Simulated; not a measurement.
# What PBE and HSE06 cost for Hf30AlO64

The system is a supercell of composition Hf30AlO64 with a charge of −4 per cell. A run at the HSE06 level (95 atoms, 1×1×1 k mesh) needed 37 s, on one NVIDIA H100 GPU and 4 threads of an AMD EPYC 7R13 (Zen 3).

Cell: 95 atoms, edges of 10.323, 10.425 and 10.705 Å, angles of 90°, 99.7° and 90°, 11.96 Å³ per atom. Single points with forces, run with an electronic-structure code. Settings: spin-polarised; total moment held. Each run used one NVIDIA H100 GPU and 4 threads of an AMD EPYC 7R13 (Zen 3).

| Method | Basis | k mesh | Gap (eV) | Largest force (eV/Å) | Net moment (μB) | Wall time |
| --- | --- | --- | --- | --- | --- | --- |
| PBE | PAW (an earlier set), 420 eV | 1×1×1 shifted | 0.84 | 0.036 | 1.00 | 6.1 s |
| r²SCAN | PAW (an earlier set), 500 eV | 1×1×1 | 1.34 | 0.341 | 1.00 | 7.5 s |
| HSE06 | PAW (an earlier set), 420 eV | 1×1×1 | 2.61 | 0.496 | 1.00 | 37 s |

No ratio to PBE is drawn for r²SCAN or HSE06, since the runs differ in settings.

Each time is the wall time of a single run on a host shared with other jobs, which makes it rough. Other jobs may have used the GPU too. The program was a development build of December 2026, and later builds may differ in speed. With spin, its times can include a search for a lower state. Gaps lie between the cell's highest filled and lowest empty level on the k mesh. The results hold for the settings shown, and need not be converged.
